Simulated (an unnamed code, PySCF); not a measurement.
# What r²SCAN cost for C5H5NO3

C5H5NO3 (SMILES CC(=O)Oc1ccno1) has 14 atoms, and is taken here as neutral and with spin multiplicity 1.

Neighbour distances include: N–O 1.35 Å, C–O 1.20 to 1.36 Å, C–N 1.30 Å, C–C 1.37 to 1.50 Å. Single points, computed with the unnamed code. Hardware for each run: 4 threads of an Arm Neoverse V1.
- r²SCAN-D4 (def2-SVP, 151 functions; no search from other starts): 2.0 s; energy −473.31444 hartree
- HF (STO-3G, 50 functions): 0.20 s; energy −465.16030 hartree

No ratio is drawn from the two times, since the runs differ in settings.

Another geometry was used too. Neighbour distances include: N–O 1.35 Å, C–O 1.19 to 1.38 Å, C–N 1.30 Å, C–C 1.37 to 1.50 Å. NMR calculation, run with PySCF 2.14.0 (with in-house routines). Settings: pcSseg-1 (178 functions); density fitting; PBE0. Result: mean C shielding 63.4 ppm, mean H shielding 27.51 ppm, HOMO–LUMO gap 6.67 eV.

The r²SCAN-D4/def2-SVP run was launched with `dft run input.yaml --threads 4 --pin off --max-ram 7830MiB --events-out events.jsonl --progress --plain --runs-dir runs`.

Times are wall-clock times, each measured once on a host shared with other jobs, which makes it rough. The unnamed code was a development build of December 2026, and later builds may differ in speed. Unless noted, its times include a search for a lower state from other starts. The results hold for the settings shown, and need not be converged.
